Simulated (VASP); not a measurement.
# What PBE and r²SCAN cost for ZrSn

The system is a crystal of composition ZrSn. A run at the r²SCAN level (2 atoms, 6×6×6 k mesh) finished in 48 s in VASP, with 1 MPI rank on an Intel Xeon Platinum 8375C (Ice Lake). Every run below took under a minute.

Cell: 2 atoms, space group Pm-3m, edges of 3.580 Å, angles of 90°, 22.94 Å³ per atom. Single points, run with VASP 6.6.1.
- PBE (plane waves to 500 eV with PAW (Sn_d, Zr_sv); 9×9×9 mesh; spin-polarised; total moment held; also populations and fields on a grid): 46 s with 1 MPI rank on an Intel Xeon Platinum 8488C (Sapphire Rapids); pressure 1.1 GPa, net moment 1.60 μB
- r²SCAN (plane waves to 550 eV with PAW (Sn_d, Zr_sv); 6×6×6 mesh; no spin polarisation): 48 s with 1 MPI rank on an Intel Xeon Platinum 8375C (Ice Lake); no gap, pressure −1.6 GPa

No ratio is drawn from the two times, since the runs differ in hardware and settings. The time of r²SCAN includes a first step with PBE, which took 11 s.

Each step of the r²SCAN run was launched with `mpirun -np 1 vasp_std > vasp.out`.

Times are wall-clock times, each measured once on a host shared with other jobs, which makes it rough. Results belong to these settings; their convergence is not shown here.
